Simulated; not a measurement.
# AlBHF: results and run times by method

AlBHF has 4 atoms, and is taken here as neutral and with spin multiplicity 5, which need not be its ground state. A run at the CCSDT(Q)/cc-pVDZ level (51 basis functions) took 58 s, on 1 thread of an Arm Neoverse V1. Every run below took under a minute.

Neighbour distances: Al–B 2.11 Å, B–F 1.33 Å, B–H 1.20 Å. Single points, run with an electronic-structure code. Settings: cc-pVDZ (51 functions). Hardware for each run: 1 thread of an Arm Neoverse V1.

| Method | Energy (hartree) | Correlation energy (hartree) | Dipole (D) | Wall time | Notes |
| --- | --- | --- | --- | --- | --- |
| PBE | −367.26595 | – | – | 2.4 s | unrestricted |
| B97M-V | −367.44293 | – | – | 8.0 s | unrestricted |
| r²SCAN | −367.46294 | – | 0.71 | 3.8 s | unrestricted; also forces |
| HF | −366.48564 | – | – | 0.42 s | unrestricted |
| B3LYP | −367.54945 | – | – | 1.9 s | unrestricted |
| PBE0 | −367.29313 | – | 0.77 | 2.0 s | unrestricted; also forces |
| ωB97M-V | −367.46030 | – | 0.78 | 9.5 s | unrestricted; also forces |
| PBE-QIDH | −367.15269 | – | – | 2.4 s | 7 frozen orbitals; unrestricted |
| MP2 | −366.76323 | −0.27913 | – | 1.1 s | 7 frozen orbitals; restricted open-shell |
| RPA@PBE | −366.93654 | −0.48776 | – | 4.8 s | 7 frozen orbitals; unrestricted |
| CCSD(T) | −366.79130 | −0.30566 | – | 2.9 s | 7 frozen orbitals; unrestricted |
| CCSDT(Q) | −366.79295 | −0.30730 | – | 58 s | 7 frozen orbitals; unrestricted |

No ratio to PBE is drawn for the higher levels, because of different settings or searches for a lower state. CCSDT(Q) lies 1.65 millihartree below CCSD(T).

The CCSDT(Q) run was launched with `dft run in.yaml --threads 1 --pin off --events-out ev --progress --plain --max-ram 2393MiB`.

Times are wall-clock times, each measured once on a host shared with other jobs, which makes it rough. The program was a development build of December 2026, and later builds may differ in speed. Unless noted, its times include a search for a lower state from other starts. Results belong to these settings; their convergence is not shown here.
